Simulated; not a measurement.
# The cost of calculations on BeAlSiH3

BeAlSiH3 has 6 atoms, and is taken here as neutral and with spin multiplicity 1. A run at the r²SCAN-D4/def2-SVP level (60 basis functions) needed 1.0 s, on 2 threads of an Arm Neoverse V1.

Neighbour distances include: Al–Si 2.34 Å, Be–Si 2.31 Å, Be–Al 2.51 Å, Al–H 1.65 Å. Single points, computed with an electronic-structure code. Each one ran with 2 threads of an Arm Neoverse V1.
- r²SCAN-D4 (def2-SVP, 60 functions; no search from other starts): 1.0 s; energy −548.08688 hartree
- HF (STO-3G, 26 functions): 0.10 s; energy −540.66273 hartree

No ratio is drawn from the two times, since the runs differ in settings.

The r²SCAN-D4/def2-SVP run was launched with `dft run input.yaml --threads 2 --pin off --max-ram 4350MiB --events-out events.jsonl --progress --plain --runs-dir runs`.

Each time is the wall time of a single run on a shared host, where other jobs can slow it. The program was a development build of December 2026, and later builds may differ in speed. Unless noted, its times include a search for a lower state from other starts. The results hold for the settings shown, and need not be converged.
